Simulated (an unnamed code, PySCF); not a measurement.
# BF2 at 9 levels of theory: results, times and hardware

BF2 has 3 atoms, and is taken here with a charge of −1 and with spin multiplicity 1. A run at the CCSD(T)/def2-TZVPPD level (117 basis functions) took 2.3 min in PySCF, on 1 thread of an Intel Xeon at 2.5 GHz (Skylake/Cascade Lake).

Neighbour distances: B–F 1.38 Å. Single points, computed with PySCF 2.14.0. Settings: def2-TZVPPD (117 functions); density fitting. Each run used 1 thread of an Intel Xeon at 2.5 GHz (Skylake/Cascade Lake).

| Method | Energy (hartree) | Correlation energy (hartree) | HOMO–LUMO gap (eV) | Wall time | Notes |
| --- | --- | --- | --- | --- | --- |
| PBE-D4 | −224.48356 | – | 2.55 | 9.4 s |  |
| SVWN5 | −223.17694 | – | 2.63 | 7.9 s |  |
| r²SCAN-D4 | −224.60760 | – | 3.07 | 16 s |  |
| B3LYP-D4 | −224.71978 | – | 3.59 | 8.2 s |  |
| PBE0-D4 | −224.48087 | – | 3.86 | 7.6 s |  |
| ωB97M-V | −224.65706 | – | 6.60 | 48 s |  |
| B2PLYP | −224.58383 | – | – | 8.8 s | 3 frozen orbitals |
| CCSD(T) | −224.34914 | −0.63702 | – | 2.3 min | 3 frozen orbitals |

At the same numerical settings on the same kind of machine, ωB97M-V took about 5.1 times as long as PBE-D4, B2PLYP about as long and CCSD(T) about 14 times. The highest filled level lies above zero in at least one run, where the extra charge is then held only by the finite basis.

Another geometry was used too. Neighbour distances: B–F 1.31 Å. Single point, run with the unnamed code. Settings: aug-cc-pVQZ (240 functions); MP2 (3 frozen orbitals). Result: energy −224.37719 hartree, correlation energy −0.67091 hartree.

The CCSD(T)/def2-TZVPPD run was launched with `python input.py`.

Times are wall-clock times, each measured once on a shared host, where other jobs can slow it. The results hold for the settings shown, and need not be converged.
